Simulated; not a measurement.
GaSn30O64: results and run times by method

The system is a supercell of composition GaSn30O64 with a charge of −4 per cell. A run at the r²SCAN level (95 atoms, 1×1×1 k mesh) took 5.8 s, on one NVIDIA H100 GPU and 4 threads of an AMD EPYC 7R13 (Zen 3).

Cell: 95 atoms, edges of 11.626, 11.626 and 13.654 Å, angles of 54°, 54° and 71.9°, 12.71 Å³ per atom. Single points with forces, computed with an electronic-structure code. Settings: spin-polarised; total moment held. Hardware for each run: one NVIDIA H100 GPU and 4 threads of an AMD EPYC 7R13 (Zen 3).

Method  Basis                         k mesh         Gap (eV)  Largest force (eV/Å)  Net moment (μB)  Wall time
PBE     PAW (an earlier set), 420 eV  1×1×1 shifted  0.14      0.074                 1.00             4.8 s
r²SCAN  PAW (an earlier set), 500 eV  1×1×1          0.30      0.587                 1.00             5.8 s

No ratio is drawn from the two times, since the runs differ in settings.

Times are wall-clock times, each measured once on a host shared with other jobs, which makes it rough. Other jobs may have used the GPU too. The program was a development build of December 2026, and later builds may differ in speed. With spin, its times can include a search for a lower state. Gaps lie between the cell's highest filled and lowest empty level on the k mesh. Results belong to these settings; their convergence is not shown here.
